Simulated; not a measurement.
# B3H3O3: results and run times by method

B3H3O3 has 9 atoms, and is taken here with a charge of −1 and with spin multiplicity 2. A run at the MP2/def2-SVP level (99 basis functions) needed 1.3 s, on 1 thread of an Intel Xeon 6975P-C (Granite Rapids). Every run below took under a minute.

Neighbour distances: B–O 1.33 to 1.48 Å, B–H 1.22 to 1.23 Å. Single points, run with an electronic-structure code. Settings: def2-SVP (99 functions); unrestricted. Each run used 1 thread of an Intel Xeon 6975P-C (Granite Rapids).

| Method | Energy (hartree) | Correlation energy (hartree) | Wall time | Notes |
| --- | --- | --- | --- | --- |
| PBE | −301.68852 | – | 2.6 s |  |
| r²SCAN | −301.89009 | – | 5.1 s |  |
| HF | −300.40200 | – | 1.1 s |  |
| B3LYP | −302.06364 | – | 3.0 s |  |
| PBE0-D4 | −301.71180 | – | 3.3 s |  |
| ωB97M-V | −301.94985 | – | 11 s |  |
| MP2 | −301.18866 | −0.78666 | 1.3 s | 6 frozen orbitals |

No ratio to PBE is drawn for the higher levels, because of searches for a lower state.

The MP2 run was launched with `dft run run.yaml --threads 1 --pin off --max-ram 3480MiB --events-out events.jsonl --progress --plain --runs-dir runs`.

Each time is the wall time of a single run on a host shared with other jobs, which makes it rough. The times of the program are those of a development build of December 2026. Unless noted, its times include a search for a lower state from other starts. Results belong to these settings; their convergence is not shown here.
